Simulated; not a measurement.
C6H11BrN2 at 2 levels of theory: results, times and hardware

C6H11BrN2 (SMILES CCn1cc[n+](C)c1.[Br-]) has 20 atoms, and is taken here as neutral and with spin multiplicity 3, which need not be its ground state. A run at the PBE0-D4/def2-TZVP level (362 basis functions) needed 62 s, on 4 threads of an Arm Neoverse V2.

Neighbour distances: C–N 1.35 to 1.46 Å, C–C 1.36 to 1.52 Å, C–H 1.08 to 1.11 Å. No bond of normal length joins C6H11N2 and Br, which come within 2.72 Å. Single points, run with an electronic-structure code. Settings: def2-TZVP (362 functions); unrestricted; no search from other starts. Each one ran with 4 threads of an Arm Neoverse V2.

Method   Energy (hartree)  Wall time  Notes
PBE-D4   −2918.10702       16 s       started from an earlier run
PBE0-D4  −2918.22315       62 s

No cost ratio is given, since the runs differ in settings.

The PBE0-D4 run was launched with:
    dft run in.yaml --threads 4 --pin off --events-out ev --progress --plain --max-ram 6963MiB

Each time is the wall time of a single run on a shared host, where other jobs can slow it. The times of the program are those of a development build of December 2026. The results hold for the settings shown, and need not be converged.
